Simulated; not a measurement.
# Timings for SiNH5Se: LDA, CCSD(T) and more

SiNH5Se (SMILES N[SiH2][SeH]) has 8 atoms, and is taken here as neutral and with spin multiplicity 1. A run at the CCSD(T)/def2-TZVPP level (191 basis functions) took 86 s, on 2 threads of an Arm Neoverse V1.

Neighbour distances include: Si–Se 2.29 Å, Si–N 1.71 Å, Se–H 1.47 Å, Si–H 1.48 Å. Single points, run with an electronic-structure code. Hardware for each run: 2 threads of an Arm Neoverse V1.

| Method | Basis | Energy (hartree) | Correlation energy (hartree) | HOMO–LUMO gap (eV) | Dipole (D) | Wall time | Notes |
| --- | --- | --- | --- | --- | --- | --- | --- |
| LDA | def2-TZVPP (191 functions) | −2743.82803 | – | 5.02 | – | 1.4 s |  |
| BLYP-D4 | def2-TZVPP (191 functions) | −2748.91402 | – | 4.93 | – | 2.3 s |  |
| B97M-V | def2-TZVPP (191 functions) | −2748.37263 | – | 5.57 | – | 11 s |  |
| r²SCAN-D4 | def2-TZVPP (191 functions) | −2748.82733 | – | 5.69 | 2.03 | 6.5 s | also forces |
| CAM-B3LYP-D4 | def2-TZVPP (191 functions) | −2749.00492 | – | 9.24 | – | 4.3 s |  |
| HSE06-D4 | def2-TZVPP (191 functions) | −2748.42075 | – | 6.29 | – | 4.1 s |  |
| PBE0-D4 | def2-TZVPP (191 functions) | −2748.42783 | – | 7.07 | – | 3.6 s |  |
| B2PLYP | def2-TZVPP (191 functions) | −2748.34942 | – | – | – | 6.0 s | 15 frozen orbitals |
| MP2 | def2-QZVPP (366 functions) | −2747.24033 | −0.94776 | – | – | 23 s | 15 frozen orbitals |
| RPA@PBE | def2-TZVPP (191 functions) | −2747.20050 | −1.01286 | – | – | 5.5 s | 15 frozen orbitals |
| CCSD(T) | def2-TZVPP (191 functions) | −2746.90663 | −0.67374 | – | – | 86 s | 15 frozen orbitals |

At the same numerical settings on the same kind of machine, B2PLYP/def2-TZVPP took about 4.3 times as long as LDA/def2-TZVPP, RPA@PBE/def2-TZVPP about 3.9 times and CCSD(T)/def2-TZVPP about 61 times. No ratio to LDA/def2-TZVPP is drawn for r²SCAN-D4/def2-TZVPP or MP2/def2-QZVPP, since the runs differ in settings.

The CCSD(T)/def2-TZVPP run was launched with `dft run in.yaml --threads 2 --pin off --events-out ev --progress --plain --max-ram 4352MiB`.

Times are wall-clock times, each measured once on a host shared with other jobs, which makes it rough. The times of the program are those of a development build of December 2026. Unless noted, its times include a search for a lower state from other starts. The results hold for the settings shown, and need not be converged.
